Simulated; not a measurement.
# The cost of calculations on C6H9FS

C6H9FS (SMILES FCC1CC=CSC1) has 17 atoms, and is taken here as neutral and with spin multiplicity 1. A run at the CCSD(T)/def2-SVP level (161 basis functions) finished in 61 s, on 4 threads of an Arm Neoverse V1. Every run below took under five minutes.

Neighbour distances: C–S 1.76 to 1.83 Å, C–F 1.39 Å, C–C 1.34 to 1.54 Å, C–H 1.09 to 1.11 Å. Single points, run with an electronic-structure code. Each run used 4 threads of an Arm Neoverse V1.

| Method | Basis | Energy (hartree) | Correlation energy (hartree) | Wall time | Notes |
| --- | --- | --- | --- | --- | --- |
| MP2 | def2-TZVPP (385 functions) | −730.95562 | −1.42133 | 15 s | 12 frozen orbitals |
| CCSD(T) | def2-SVP (161 functions) | −730.26645 | −1.24971 | 61 s | 12 frozen orbitals |

No ratio is drawn from the two times, since the runs differ in settings.

Another geometry was used too. Neighbour distances: C–S 1.75 to 1.82 Å, C–F 1.37 Å, C–C 1.33 to 1.53 Å, C–H 1.08 to 1.10 Å. Single point, computed with an electronic-structure code. Settings: def2-SVP (161 functions); no search from other starts. r²SCAN-D4 took 3.0 s on 4 threads of an Arm Neoverse V1. Result: energy −731.48893 hartree.

The CCSD(T)/def2-SVP run was launched with `dft run input.yaml --threads 4 --pin off --max-ram 7830MiB --events-out events.jsonl --progress --plain --runs-dir runs`.

Each time is the wall time of a single run on a host shared with other jobs, which makes it rough. The program was a development build of December 2026, and later builds may differ in speed. Unless noted, its times include a search for a lower state from other starts. Results belong to these settings; their convergence is not shown here.
